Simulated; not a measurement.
How long does CCSD(T) take for GaN3H5F?

GaN3H5F (SMILES N[NH][Ga]([NH2])[F]) has 10 atoms, and is taken here as neutral and with spin multiplicity 1. A run at the CCSD(T)/def2-SVP level (113 basis functions) finished in 8.7 s, on 2 threads of an Intel Xeon 6975P-C (Granite Rapids). Every run below took under ten seconds.

Neighbour distances: Ga–F 1.78 Å, Ga–N 1.82 Å, N–N 1.40 Å, N–H 1.01 to 1.02 Å. Single points, run with an electronic-structure code. Each run used 2 threads of an Intel Xeon 6975P-C (Granite Rapids).

Method   Basis                       Energy (hartree)  Correlation energy (hartree)  HOMO–LUMO gap (eV)  Dipole (D)  Wall time  Notes
PBE0     def2-TZVPD (250 functions)  −2191.58890       –                             6.39                3.18        5.7 s      also forces
MP2      def2-TZVPP (242 functions)  −2190.22633       −1.11688                      –                   –           3.9 s      13 frozen orbitals
CCSD(T)  def2-SVP (113 functions)    −2189.48421       −0.95282                      –                   –           8.7 s      13 frozen orbitals

No ratio to PBE0/def2-TZVPD is drawn for MP2/def2-TZVPP or CCSD(T)/def2-SVP, since the runs differ in settings.

Another geometry was used too. Neighbour distances: Ga–F 1.76 Å, Ga–N 1.85 to 1.92 Å, N–N 1.45 Å, N–H 1.01 to 1.02 Å. Single point, computed with an electronic-structure code. Settings: def2-SVP (113 functions); no search from other starts. r²SCAN-D4 took 1.1 s on 2 threads of an Intel Xeon 6975P-C (Granite Rapids). Result: energy −2191.39000 hartree, HOMO–LUMO gap 3.02 eV.

The CCSD(T)/def2-SVP run was launched with:
    dft run input.yaml --threads 2 --pin off --max-ram 4350MiB --events-out events.jsonl --progress --plain --runs-dir runs

Times are wall-clock times, each measured once on a shared host, where other jobs can slow it. The times of the program are those of a development build of December 2026. Unless noted, its times include a search for a lower state from other starts. The results hold for the settings shown, and need not be converged.
